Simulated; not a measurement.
# Timings for CuAl: PBE, HSE06 and more

The system is a crystal of composition CuAl. A run at the HSE06 level (10 atoms, 6×6×4 k mesh) finished in 2.4 min, on 8 threads of an Arm Neoverse V1. Every run below took under ten minutes.

Cell: 10 atoms, space group C2/m, edges of 6.307, 6.307 and 6.832 Å, angles of 122.7°, 122.7° and 37.5°, 13.60 Å³ per atom. Single points with forces and stress, run with an electronic-structure code. Settings: no spin polarisation.
- PBEsol (plane waves to 420 eV with PAW (an earlier set); 14×14×10 mesh): 85 s on 4 threads of an Arm Neoverse V2; no gap, pressure 0.0 GPa, largest force 0.005 eV/Å
- r²SCAN (plane waves to 500 eV with PAW (an earlier set); 10×10×6 mesh): 72 s on 4 threads of an Arm Neoverse V2; no gap, pressure 0.8 GPa, largest force 0.058 eV/Å
- HSE06 (plane waves to 420 eV with PAW (an earlier set); 6×6×4 mesh): 2.4 min on 8 threads of an Arm Neoverse V1; no gap, pressure 3.2 GPa, largest force 0.060 eV/Å

No ratio to PBEsol is drawn for r²SCAN or HSE06, since the runs differ in hardware or settings.

Starting cell: 10 atoms, space group C2/m, edges of 6.321, 6.321 and 6.837 Å, angles of 122.7°, 122.7° and 37.4°, 13.64 Å³ per atom. Relaxations of cell and atoms, computed with an electronic-structure code. Settings: a 10×10×6 k mesh; no spin polarisation. Hardware for each run: 4 threads of an Arm Neoverse V1.
- PBE (plane waves to 420 eV with PAW (an earlier set)): 3.1 min; relaxed volume 14.10 Å³/atom, no gap
- r²SCAN (plane waves to 500 eV with PAW (an earlier set)): 7.8 min; relaxed volume 13.69 Å³/atom, no gap

No cost ratio is given, since the runs differ in settings.

The HSE06 run was launched with `dft run input.yaml --threads 8 --pin off --max-ram 22528MiB --backend cpu --events-out ev --progress --plain --runs-dir out`.

Each time is the wall time of a single run on a host shared with other jobs, which makes it rough. The times of the program are those of a development build of December 2026. The results hold for the settings shown, and need not be converged.
